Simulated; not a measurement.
# The cost of calculations on KSiH3O

KSiH3O has 6 atoms, and is taken here as neutral and with spin multiplicity 1. A run at the CCSD(T)/def2-TZVPP level (148 basis functions) took 17 s, on 2 threads of an Arm Neoverse V1. Every run below took under a minute.

Neighbour distances: K–Si 3.87 Å, K–O 2.28 Å, Si–O 1.59 Å, Si–H 1.51 Å. Single points, run with an electronic-structure code. Hardware for each run: 2 threads of an Arm Neoverse V1.

| Method | Basis | Energy (hartree) | Correlation energy (hartree) | HOMO–LUMO gap (eV) | Dipole (D) | Wall time | Notes |
| --- | --- | --- | --- | --- | --- | --- | --- |
| PBE0 | def2-TZVPD (146 functions) | −966.18114 | – | 4.67 | 10.80 | 3.3 s | also forces |
| CCSD(T) | def2-TZVPP (148 functions) | −965.40130 | −0.58740 | – | – | 17 s | 11 frozen orbitals |

No ratio is drawn from the two times, since the runs differ in settings.

The CCSD(T)/def2-TZVPP run was launched with `dft run input.yaml --threads 2 --pin off --max-ram 4350MiB --events-out events.jsonl --progress --plain --runs-dir runs`.

Each time is the wall time of a single run on a host shared with other jobs, which makes it rough. The program was a development build of December 2026, and later builds may differ in speed. Unless noted, its times include a search for a lower state from other starts. The results hold for the settings shown, and need not be converged.
